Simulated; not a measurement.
# C3H9NSSi2: results and run times by method

C3H9NSSi2 (SMILES CS[SiH2]C#C[SiH2]N) has 16 atoms, and is taken here as neutral and with spin multiplicity 1. A run at the r²SCAN-D4/def2-SVP level (155 basis functions) needed 1.9 s, on 4 threads of an Arm Neoverse V2.

Neighbour distances include: Si–S 2.16 Å, C–S 1.82 Å, Si–N 1.72 Å, Si–C 1.85 Å. Single points, computed with an electronic-structure code. Hardware for each run: 4 threads of an Arm Neoverse V2.

| Method | Basis | Energy (hartree) | Wall time | Notes |
| --- | --- | --- | --- | --- |
| r²SCAN-D4 | def2-SVP (155 functions) | −1151.04143 | 1.9 s | no search from other starts |
| HF | STO-3G (56 functions) | −1135.57623 | 0.20 s |  |

No ratio is drawn from the two times, since the runs differ in settings.

The r²SCAN-D4/def2-SVP run was launched with `dft run input.yaml --threads 4 --pin off --max-ram 7830MiB --events-out events.jsonl --progress --plain --runs-dir runs`.

Times are wall-clock times, each measured once on a host shared with other jobs, which makes it rough. The program was a development build of December 2026, and later builds may differ in speed. Unless noted, its times include a search for a lower state from other starts. The results hold for the settings shown, and need not be converged.
